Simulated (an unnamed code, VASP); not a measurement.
The cost of calculations on TiSe

The system is a crystal of composition TiSe. A run at the PBE0 level (4 atoms, 3×3×2 k mesh) finished in 38 min in VASP, with 1 MPI rank on an AMD EPYC (Zen 5).

Cell: 4 atoms, space group P6_3mc, edges of 4.205, 4.205 and 6.858 Å, angles of 90°, 90° and 60°, 26.25 Å³ per atom. Single point with forces, stress and populations, run with VASP 6.6.1. Settings: plane waves to 400 eV with PAW (Se, Ti_sv); a 3×3×2 k mesh; spin-polarised. PBE0 took 38 min with 1 MPI rank on an AMD EPYC (Zen 5). Result: gap 2.25 eV, pressure 2.6 GPa, largest force 0.345 eV/Å, net moment 4.00 μB.

The time of PBE0 includes a first step with PBE, which took 26 s.

Another cell: 4 atoms, space group P6_3mc, edges of 3.058, 3.058 and 8.023 Å, angles of 90°, 90° and 120°, 16.24 Å³ per atom. Single point with forces, stress and populations, computed with the unnamed code. Settings: all-electron LAPW; a 9×9×5 k mesh; no spin polarisation; PBE. Result: gap 0.05 eV, pressure 28.0 GPa.

Each step of the PBE0 run was launched with:
    mpirun -np 1 vasp_std > vasp.out

Times are wall-clock times, each measured once on a host shared with other jobs, which makes it rough. Gaps are read on the k mesh, which can miss the band edges. Results belong to these settings; their convergence is not shown here.
